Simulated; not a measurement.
# C7H8OSi at 2 levels of theory: results, times and hardware

C7H8OSi (SMILES Cc1cccc([SiH]=O)c1) has 17 atoms, and is taken here as neutral and with spin multiplicity 1. A run at the r²SCAN-D4/def2-SVP level (170 basis functions) took 1.1 s, on 8 threads of an Intel Xeon Platinum 8488C (Sapphire Rapids).

Neighbour distances include: Si–O 1.51 Å, Si–C 1.88 Å, C–C 1.38 to 1.50 Å, Si–H 1.46 Å. Single points, run with an electronic-structure code. Hardware for each run: 8 threads of an Intel Xeon Platinum 8488C (Sapphire Rapids).
- r²SCAN-D4 (def2-SVP, 170 functions; no search from other starts): 1.1 s; energy −635.71481 hartree, HOMO–LUMO gap 4.02 eV
- HF (STO-3G, 57 functions): 0.24 s; energy −625.86134 hartree

No ratio is drawn from the two times, since the runs differ in settings.

The r²SCAN-D4/def2-SVP run was launched with `dft run input.yaml --threads 8 --pin off --max-ram 13920MiB --events-out events.jsonl --progress --plain --runs-dir runs`.

Times are wall-clock times, each measured once on a shared host, where other jobs can slow it. The times of the program are those of a development build of December 2026. Unless noted, its times include a search for a lower state from other starts. Results belong to these settings; their convergence is not shown here.
